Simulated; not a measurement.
# GaAlBSiH3 at 2 levels of theory: results, times and hardware

GaAlBSiH3 has 7 atoms, and is taken here as neutral and with spin multiplicity 1. A run at the r²SCAN-D4/def2-SVP level (97 basis functions) took 3.9 s, on 1 thread of an Arm Neoverse V2. Every run below took under ten seconds.

Neighbour distances include: Ga–Al 2.93 Å, Ga–B 2.36 Å, B–Si 1.87 Å, Al–B 2.00 Å. Single points, computed with an electronic-structure code. Hardware for each run: 1 thread of an Arm Neoverse V2.

| Method | Basis | Energy (hartree) | Wall time | Notes |
| --- | --- | --- | --- | --- |
| r²SCAN-D4 | def2-SVP (97 functions) | −2482.80537 | 3.9 s | no search from other starts |
| HF | STO-3G (44 functions) | −2451.32737 | 2.2 s |  |

No cost ratio is given, since the runs differ in settings.

The r²SCAN-D4/def2-SVP run was launched with `dft run input.yaml --threads 1 --pin off --max-ram 2610MiB --events-out events.jsonl --progress --plain --runs-dir runs`.

Each time is the wall time of a single run on a shared host, where other jobs can slow it. The program was a development build of December 2026, and later builds may differ in speed. Unless noted, its times include a search for a lower state from other starts. The results hold for the settings shown, and need not be converged.
